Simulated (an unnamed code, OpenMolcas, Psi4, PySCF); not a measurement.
C4H11P at 17 levels of theory: results, times and hardware

C4H11P (SMILES CC(C)(C)P) has 16 atoms, and is taken here as neutral and with spin multiplicity 1. A run at the CCSD(T)/def2-TZVPP level (320 basis functions) took 6.4 min in the unnamed code, on 4 threads of an Intel Xeon Platinum 8488C (Sapphire Rapids).

Neighbour distances: C–P 1.87 Å, C–C 1.52 to 1.53 Å, P–H 1.42 Å, C–H 1.09 to 1.10 Å. Single points, computed with the unnamed code. Each run used 4 threads of an Intel Xeon Platinum 8488C (Sapphire Rapids).

Method     Basis                       Energy (hartree)  Correlation energy (hartree)  HOMO–LUMO gap (eV)  Dipole (D)  Wall time  Notes
LDA        def2-TZVPP (320 functions)  −497.67423        –                             5.32                –           1.2 s
revPBE-D4  def2-TZVPP (320 functions)  −500.38934        –                             5.57                –           2.0 s
B97M-V     def2-TZVPP (320 functions)  −500.38637        –                             5.93                –           6.5 s
r²SCAN-D4  def2-TZVPP (320 functions)  −500.33976        –                             6.09                1.34        3.8 s      also forces
HSE06-D4   def2-TZVPP (320 functions)  −500.12901        –                             6.70                –           3.2 s
PBE0-D4    def2-TZVPP (320 functions)  −500.14754        –                             7.48                –           2.9 s
ωB97X-V    def2-TZVPP (320 functions)  −500.37137        –                             11.75               –           5.5 s
B2PLYP     def2-TZVPP (320 functions)  −500.18166        –                             –                   –           6.0 s      9 frozen orbitals
MP2        def2-QZVPP (628 functions)  −499.62651        −0.93163                      –                   –           28 s       9 frozen orbitals
RPA@PBE    def2-TZVPP (320 functions)  −500.13132        −1.50715                      –                   –           4.8 s      9 frozen orbitals
CCSD(T)    def2-TZVPP (320 functions)  −499.65600        −0.97854                      –                   –           6.4 min    9 frozen orbitals

At the same numerical settings on the same kind of machine, B2PLYP/def2-TZVPP took about 4.8 times as long as LDA/def2-TZVPP, RPA@PBE/def2-TZVPP about 3.8 times and CCSD(T)/def2-TZVPP about 310 times. No ratio to LDA/def2-TZVPP is drawn for r²SCAN-D4/def2-TZVPP or MP2/def2-QZVPP, since the runs differ in settings.

Neighbour distances: C–P 1.87 Å, C–C 1.52 to 1.53 Å, P–H 1.42 Å, C–H 1.09 to 1.10 Å. Single points, computed with Psi4 1.11. Settings: 6-31G* (96 functions).

Method   Energy (hartree)  Correlation energy (hartree)  HOMO–LUMO gap (eV)  Dipole (D)  Hardware                                               Notes
PBE      −499.96836        –                             5.87                1.48        1 thread, Intel Xeon Platinum 8488C (Sapphire Rapids)  also forces
r²SCAN   −500.23388        –                             6.39                1.51        1 thread, Intel Xeon Platinum 8488C (Sapphire Rapids)
HF       −498.58299        –                             14.16               1.32        1 thread, Intel Xeon Platinum 8488C (Sapphire Rapids)  also forces
ωB97M-V  −500.24136        –                             12.08               1.34        1 thread, Intel Xeon 6975P-C (Granite Rapids)
B2PLYP   −500.00802        –                             –                   –           1 thread, Intel Xeon Platinum 8259CL (Cascade Lake)    9 frozen orbitals; density fitting for correlation
MP2      −499.21534        −0.63235                      –                   –           1 thread, Intel Xeon Platinum 8488C (Sapphire Rapids)  9 frozen orbitals
MP3      −499.27145        −0.68846                      –                   –           1 thread, Intel Xeon Platinum 8259CL (Cascade Lake)    9 frozen orbitals
CCSD(T)  −499.30624        −0.72326                      –                   –           1 thread, Intel Xeon Platinum 8488C (Sapphire Rapids)  9 frozen orbitals

No ratio to PBE is drawn for the higher levels, since the runs differ in hardware or settings. MP2 gives 87 % of the correlation energy of CCSD(T).

The geometry is the same as just above. Single points, computed with PySCF 2.14.0. Settings: 6-31G* (96 functions). Each run used 1 thread of an Arm Neoverse V2.

Method   Energy (hartree)  Correlation energy (hartree)  HOMO–LUMO gap (eV)  Dipole (D)  Notes
PBE      −499.96836        –                             5.87                1.48
r²SCAN   −500.23385        –                             6.39                1.51
PBE0     −500.04111        –                             7.96                1.46
B2PLYP   −500.00812        –                             –                   –           9 frozen orbitals
CCSD(T)  −499.30624        −0.72326                      –                   –           9 frozen orbitals

The geometry is the same as just above. Single points, computed with OpenMolcas 26.06. Settings: 6-31G* (96 functions). Each run used 1 thread of an Intel Xeon Platinum 8259CL (Cascade Lake).

Method   Energy (hartree)  Correlation energy (hartree)  HOMO–LUMO gap (eV)  Dipole (D)  Notes
PBE      −499.96836        –                             5.87                1.48        also forces
r²SCAN   −500.23384        –                             6.39                1.51        also forces
HF       −498.58299        –                             14.16               1.32        also forces
PBE0     −500.04111        –                             7.96                1.46        also forces
MP2      −499.21534        −0.63235                      –                   –           9 frozen orbitals
CCSD(T)  −499.30624        −0.72326                      –                   –           9 frozen orbitals; Cholesky decomposition

The CCSD(T)/def2-TZVPP run was launched with:
    dft run in.yaml --threads 4 --pin off --events-out ev --progress --plain --max-ram 11315MiB

Times are wall-clock times, each measured once on a shared host, where other jobs can slow it. The times of the unnamed code are those of a development build of December 2026. Unless noted, its times include a search for a lower state from other starts. The results hold for the settings shown, and need not be converged.
